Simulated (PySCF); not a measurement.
How long does PBE0 take for C4H5BO2?

C4H5BO2 (SMILES C=C=C=CB(O)O) has 12 atoms, and is taken here as neutral and with spin multiplicity 1. An NMR calculation at the PBE0/pcSseg-1 level (144 basis functions) finished in 12 s in PySCF, on 1 thread of an Intel Xeon Platinum 8488C (Sapphire Rapids).

Neighbour distances include: B–O 1.36 Å, C–C 1.26 to 1.32 Å, B–C 1.56 Å, O–H 0.96 Å. NMR calculations, computed with PySCF 2.14.0 (with in-house routines). Settings: density fitting. Each one ran with 1 thread of an Intel Xeon Platinum 8488C (Sapphire Rapids).

Method  Basis                     Mean C shielding (ppm)  Mean H shielding (ppm)  HOMO–LUMO gap (eV)  Wall time  Notes
PBE     6-311G** (156 functions)  35.7                    27.21                   3.33                13 s
PBE0    pcSseg-1 (144 functions)  31.6                    26.77                   5.14                12 s       also field gradients

No ratio is drawn from the two times, since the runs differ in settings.

Each time is the wall time of a single run on a shared host, where other jobs can slow it. Results belong to these settings; their convergence is not shown here.
